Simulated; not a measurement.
# How long does CCSD(T) take for C2H8O2Sn?

C2H8O2Sn (SMILES [CH3][Sn]([CH3])([OH])[OH]) has 13 atoms, and is taken here as neutral and with spin multiplicity 1. A run at the CCSD(T)/def2-TZVPP level (286 basis functions) finished in 11 min, on 4 threads of an Arm Neoverse V2.

Neighbour distances: Sn–O 1.97 Å, Sn–C 2.12 Å, O–H 0.96 Å, C–H 1.09 Å. Single points, computed with an electronic-structure code. Settings: core potential. Each run used 4 threads of an Arm Neoverse V2.

| Method | Basis | Energy (hartree) | Correlation energy (hartree) | HOMO–LUMO gap (eV) | Dipole (D) | Wall time | Notes |
| --- | --- | --- | --- | --- | --- | --- | --- |
| LDA | def2-TZVPP (286 functions) | −443.73267 | – | 5.35 | – | 1.9 s |  |
| BLYP-D4 | def2-TZVPP (286 functions) | −445.81581 | – | 5.27 | – | 3.1 s |  |
| B97M-V | def2-TZVPP (286 functions) | −445.88239 | – | 5.99 | – | 14 s |  |
| r²SCAN-D4 | def2-TZVPP (286 functions) | −445.88615 | – | 6.15 | 1.29 | 7.0 s | also forces |
| CAM-B3LYP-D4 | def2-TZVPP (286 functions) | −445.82344 | – | 10.08 | – | 6.5 s |  |
| HSE06-D4 | def2-TZVPP (286 functions) | −445.66273 | – | 7.07 | – | 5.0 s |  |
| PBE0-D4 | def2-TZVPP (286 functions) | −445.67691 | – | 7.84 | – | 4.5 s |  |
| PBE-QIDH | def2-TZVPP (286 functions) | −445.44819 | – | – | – | 10 s | 8 frozen orbitals |
| MP2 | def2-QZVPP (550 functions) | −445.08563 | −1.45664 | – | – | 39 s | 8 frozen orbitals |
| RPA@PBE | def2-TZVPP (286 functions) | −445.36543 | −1.81723 | – | – | 15 s | 8 frozen orbitals |
| CCSD(T) | def2-TZVPP (286 functions) | −444.85946 | −1.24448 | – | – | 11 min | 8 frozen orbitals |

With matching settings and hardware, PBE-QIDH/def2-TZVPP took about 5.4 times as long as LDA/def2-TZVPP, RPA@PBE/def2-TZVPP about 7.8 times and CCSD(T)/def2-TZVPP about 350 times. No ratio to LDA/def2-TZVPP is drawn for r²SCAN-D4/def2-TZVPP or MP2/def2-QZVPP, since the runs differ in settings.

The CCSD(T)/def2-TZVPP run was launched with `dft run in.yaml --threads 4 --pin off --events-out ev --progress --plain --max-ram 11315MiB`.

Each time is the wall time of a single run on a shared host, where other jobs can slow it. The times of the program are those of a development build of December 2026. Unless noted, its times include a search for a lower state from other starts. The results hold for the settings shown, and need not be converged.
